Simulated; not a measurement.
# The cost of calculations on CH4NSn

CH4NSn (SMILES [CH-]=[NH+][SnH2-]) has 7 atoms, and is taken here with a charge of −1 and with spin multiplicity 1. A run at the r²SCAN-D4/def2-SVPD level (104 basis functions) finished in 1.7 s, on 2 threads of an Arm Neoverse V2. Every run below took under ten seconds.

Neighbour distances include: Sn–N 2.23 Å, C–N 1.30 Å, Sn–H 1.91 Å, N–H 1.02 Å. Single points, run with an electronic-structure code. Each one ran with 2 threads of an Arm Neoverse V2.

| Method | Basis | Energy (hartree) | HOMO–LUMO gap (eV) | Wall time | Notes |
| --- | --- | --- | --- | --- | --- |
| r²SCAN-D4 | def2-SVPD (104 functions) | −309.47116 | 3.28 | 1.7 s | no search from other starts; core potential |
| HF | STO-3G (41 functions) | −6056.50494 | – | 0.26 s |  |

No cost ratio is given, since the runs differ in settings. The highest filled level lies above zero in at least one run, where the extra charge is then held only by the finite basis.

The r²SCAN-D4/def2-SVPD run was launched with `dft run input.yaml --threads 2 --pin off --max-ram 4350MiB --events-out events.jsonl --progress --plain --runs-dir runs`.

Times are wall-clock times, each measured once on a host shared with other jobs, which makes it rough. The program was a development build of December 2026, and later builds may differ in speed. Unless noted, its times include a search for a lower state from other starts. The results hold for the settings shown, and need not be converged.
